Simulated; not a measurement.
# How long does PBE0 take for C8H20Al2Cl2?

C8H20Al2Cl2 has 32 atoms, and is taken here with a charge of +1 and with spin multiplicity 2. A run at the PBE0-D4/def2-SVP level (284 basis functions) took 38 s, on 4 threads of an Arm Neoverse N1. Every run below took under a minute.

Neighbour distances: Al–Cl 2.34 to 2.36 Å, Al–C 1.97 Å, C–C 1.54 Å, C–H 1.11 to 1.12 Å. Single points, run with an electronic-structure code. Settings: def2-SVP (284 functions); unrestricted; no search from other starts. Each run used 4 threads of an Arm Neoverse N1.

| Method | Energy (hartree) | Wall time | Notes |
| --- | --- | --- | --- |
| PBE-D4 | −1720.30736 | 23 s | started from an earlier run |
| PBE0-D4 | −1720.48450 | 38 s |  |

No ratio is drawn from the two times, since the runs differ in settings.

The PBE0-D4 run was launched with `dft run in.yaml --threads 4 --pin off --events-out ev --progress --plain --max-ram 6963MiB`.

Times are wall-clock times, each measured once on a shared host, where other jobs can slow it. The times of the program are those of a development build of December 2026. The results hold for the settings shown, and need not be converged.
